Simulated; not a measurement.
# How long does CCSD(T) take for SnGeSiH6?

SnGeSiH6 (SMILES [SiH3][GeH2][SnH]) has 9 atoms, and is taken here as neutral and with spin multiplicity 1. A run at the CCSD(T)/def2-SVP level (106 basis functions) needed 12 s, on 2 threads of an AMD EPYC 7R43 (Zen 3). Every run below took under a minute.

Neighbour distances include: Sn–Ge 2.68 Å, Ge–Si 2.39 Å, Sn–H 1.78 Å, Ge–H 1.54 to 1.55 Å. Single points, computed with an electronic-structure code. Settings: core potential. Hardware for each run: 2 threads of an AMD EPYC 7R43 (Zen 3).

| Method | Basis | Energy (hartree) | Correlation energy (hartree) | HOMO–LUMO gap (eV) | Dipole (D) | Wall time | Notes |
| --- | --- | --- | --- | --- | --- | --- | --- |
| PBE0 | def2-TZVPD (207 functions) | −2584.01055 | – | 3.18 | 1.29 | 9.3 s | also forces |
| MP2 | def2-TZVPP (224 functions) | −2581.83971 | −0.70206 | – | – | 7.8 s | 18 frozen orbitals |
| CCSD(T) | def2-SVP (106 functions) | −2581.25884 | −0.49530 | – | – | 12 s | 18 frozen orbitals |

No ratio to PBE0/def2-TZVPD is drawn for MP2/def2-TZVPP or CCSD(T)/def2-SVP, since the runs differ in settings.

Another geometry was used too. Neighbour distances include: Sn–Ge 2.64 Å, Ge–Si 2.37 Å, Sn–H 1.80 Å, Ge–H 1.54 Å. Single point, computed with an electronic-structure code. Settings: def2-SVP (106 functions); no search from other starts; core potential. r²SCAN-D4 took 2.2 s on 2 threads of an AMD EPYC 7R43 (Zen 3). Result: energy −2584.06316 hartree, HOMO–LUMO gap 2.05 eV.

The CCSD(T)/def2-SVP run was launched with `dft run input.yaml --threads 2 --pin off --max-ram 4350MiB --events-out events.jsonl --progress --plain --runs-dir runs`.

Times are wall-clock times, each measured once on a host shared with other jobs, which makes it rough. The times of the program are those of a development build of December 2026. Unless noted, its times include a search for a lower state from other starts. Results belong to these settings; their convergence is not shown here.
